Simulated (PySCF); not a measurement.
# C4H12AlNO2: results and run times by method

C4H12AlNO2 (SMILES C[N+](C)([AlH3-])COC=O) has 20 atoms, and is taken here as neutral and with spin multiplicity 1. An NMR calculation at the B3LYP/pcSseg-1 level (203 basis functions) needed 67 s in PySCF, on 1 thread of an Arm Neoverse N1. Every run below took under five minutes.

Neighbour distances include: Al–N 2.11 Å, C–O 1.19 to 1.41 Å, C–N 1.46 to 1.47 Å, Al–H 1.60 to 1.61 Å. NMR calculations, run with PySCF 2.14.0 (with in-house routines). Settings: pcSseg-1 (203 functions); density fitting. Each one ran with 1 thread of an Arm Neoverse N1.

| Method | Mean C shielding (ppm) | Mean H shielding (ppm) | HOMO–LUMO gap (eV) | Wall time | Notes |
| --- | --- | --- | --- | --- | --- |
| B3LYP | 95.3 | 27.80 | 6.51 | 67 s |  |
| PBE0 | 101.0 | 27.62 | 7.65 | 73 s | continuum solvent, dichloromethane |

No ratio is drawn from the two times, since the runs differ in settings.

Times are wall-clock times, each measured once on a host shared with other jobs, which makes it rough. The results hold for the settings shown, and need not be converged.
